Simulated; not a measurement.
# C6H18PdS2: results and run times by method

C6H18PdS2 has 27 atoms, and is taken here with a charge of −1 and with spin multiplicity 2. A run at the PBE0-D4/def2-TZVP level (408 basis functions) needed 1.7 min, on 4 threads of an Arm Neoverse V1. Every run below took under five minutes.

Neighbour distances: Pd–S 2.44 to 2.45 Å, Pd–C 2.04 Å, C–S 1.82 Å, C–H 1.11 Å. Single points, run with an electronic-structure code. Settings: def2-TZVP (408 functions); unrestricted; no search from other starts; core potential. Hardware for each run: 4 threads of an Arm Neoverse V1.
- PBE-D4 (started from an earlier run): 26 s; energy −1163.22170 hartree
- r²SCAN-D4 (started from an earlier run): 50 s; energy −1163.70404 hartree
- PBE0-D4: 1.7 min; energy −1163.27589 hartree

No ratio to PBE-D4 is drawn for r²SCAN-D4 or PBE0-D4, because of different settings or a start from an earlier run. The highest filled level lies above zero in at least one run, where the extra charge is then held only by the finite basis.

The PBE0-D4 run was launched with `dft run in.yaml --threads 4 --pin off --events-out ev --progress --plain --max-ram 9574MiB`.

Each time is the wall time of a single run on a host shared with other jobs, which makes it rough. The times of the program are those of a development build of December 2026. Results belong to these settings; their convergence is not shown here.
